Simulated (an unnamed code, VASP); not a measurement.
# The cost of calculations on Ge11Si13O48

The system is a periodic cell of composition Ge11Si13O48. A run at the HSE06 level (72 atoms, 1×1×1 k mesh) needed 16 min in VASP, on one NVIDIA H100 GPU and 4 MPI ranks on an AMD EPYC 7R13 (Zen 3).

Cell: 72 atoms, space group P1, edges of 8.611, 8.606 and 8.318 Å, angles of 90°, 8.56 Å³ per atom. Single points with forces and stress, run with VASP 6.6.1. Settings: no spin polarisation.

| Method | Basis | k mesh | Gap (eV) | Pressure (GPa) | Largest force (eV/Å) | Wall time | Hardware | Notes |
| --- | --- | --- | --- | --- | --- | --- | --- | --- |
| PBEsol | PAW (Ge_d, O, Si), 600 eV | 1×1×1 shifted | 4.09 | 0.0 | 0.046 | 91 min | 1 MPI rank, Intel Xeon Platinum 8259CL (Cascade Lake) | symmetry off; also fields on a grid |
| r²SCAN | PAW (Ge_d, O, Si), 660 eV | 1×1×1 | 3.89 | −2.7 | 0.077 | 14 min | 1 MPI rank, Intel Xeon (Emerald Rapids) |  |
| HSE06 | PAW (Ge_d, O, Si), 520 eV | 1×1×1 | 5.19 | −4.9 | 0.184 | 16 min | 1 × NVIDIA H100 + 4 MPI ranks, AMD EPYC 7R13 (Zen 3) | PRECFOCK = Fast |

No ratio to PBEsol is drawn for r²SCAN or HSE06, since the runs differ in hardware and settings. The times of r²SCAN and HSE06 include a first step with PBE, which took 4.4 min and 3.7 min.

The cell is the same as above. Single points with forces, populations and analysis of states, run with the unnamed code. Settings: a 1×1×1 k mesh; no spin polarisation. Each run used one NVIDIA GB200 GPU and 8 threads of an Arm Neoverse V2.

| Method | Basis | Gap (eV) | Largest force (eV/Å) |
| --- | --- | --- | --- |
| r²SCAN | PAW, 500 eV | 3.91 | 0.137 |
| HSE06 | PAW, 420 eV | 5.16 | 0.208 |

Each step of the HSE06 (VASP) run was launched with `mpirun -np 4 vasp_gam > vasp.out`.

Each time is the wall time of a single run on a host shared with other jobs, which makes it rough. Other jobs may have used the GPU too. Gaps are read on the k mesh, which can miss the band edges. The 1×1×1 mesh is coarse, and a denser one would cost more. The results hold for the settings shown, and need not be converged.
